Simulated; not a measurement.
# The cost of calculations on SiPNH

SiPNH has 4 atoms, and is taken here with a charge of +1 and with spin multiplicity 3, which need not be its ground state. A run at the RPA@PBE/cc-pVDZ level (55 basis functions) took 13 s, on 1 thread of an Arm Neoverse V2. Every run below took under a minute.

Neighbour distances: Si–P 2.17 Å, Si–N 1.71 Å, P–H 1.43 Å. Single points, run with an electronic-structure code. Settings: cc-pVDZ (55 functions); unrestricted. Each one ran with 1 thread of an Arm Neoverse V2.

| Method | Energy (hartree) | Correlation energy (hartree) | Wall time | Notes |
| --- | --- | --- | --- | --- |
| PBE | −685.35387 | – | 8.5 s |  |
| r²SCAN | −685.63227 | – | 22 s |  |
| HF | −684.29824 | – | 7.0 s |  |
| B3LYP | −685.74418 | – | 4.8 s |  |
| HSE06 | −685.37621 | – | 14 s |  |
| ωB97M-V | −685.64529 | – | 32 s |  |
| B2PLYP | −685.39046 | – | 31 s | 11 frozen orbitals |
| RPA@PBE | −684.78242 | −0.58890 | 13 s | 11 frozen orbitals |

No ratio to PBE is drawn for the higher levels, because of searches for a lower state. ⟨S²⟩ of the unrestricted determinant reaches 2.92, against 2.00 for a pure spin state.

The RPA@PBE run was launched with `dft run in.yaml --threads 1 --pin off --events-out ev --progress --plain --max-ram 2393MiB`.

Times are wall-clock times, each measured once on a shared host, where other jobs can slow it. The times of the program are those of a development build of December 2026. Unless noted, its times include a search for a lower state from other starts. The results hold for the settings shown, and need not be converged.
